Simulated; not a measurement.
# Timings for Ta2Au: PBEsol and r²SCAN

The system is a crystal of composition Ta2Au. A relaxation of cell and atoms at the r²SCAN level (3 atoms, 6×6×6 k mesh) took 49 s, on 1 thread of an Arm Neoverse V1. Every run below took under a minute.

Starting cell: 3 atoms, space group Fm-3m, edges of 5.319 Å, angles of 60°, 35.48 Å³ per atom. Relaxation of cell and atoms, computed with an electronic-structure code. Settings: plane waves to 500 eV with PAW; a 6×6×6 k mesh; no spin polarisation. r²SCAN took 49 s on 1 thread of an Arm Neoverse V1. Result: relaxed volume 20.62 Å³/atom, no gap.

Starting cell: 3 atoms, space group Fm-3m, edges of 4.411 Å, angles of 60°, 20.22 Å³ per atom. Relaxation of cell and atoms, computed with an electronic-structure code. Settings: plane waves to 420 eV with PAW; a 12×12×12 k mesh; no spin polarisation. PBEsol took 27 s on 1 thread of an Arm Neoverse V1. Result: relaxed volume 20.25 Å³/atom, no gap.

The r²SCAN run was launched with `dft run input.yaml --threads 1 --pin off --max-ram 2560MiB --backend cpu --events-out ev --progress --plain --runs-dir out`.

Times are wall-clock times, each measured once on a host shared with other jobs, which makes it rough. The program was a development build of December 2026, and later builds may differ in speed. Results belong to these settings; their convergence is not shown here.
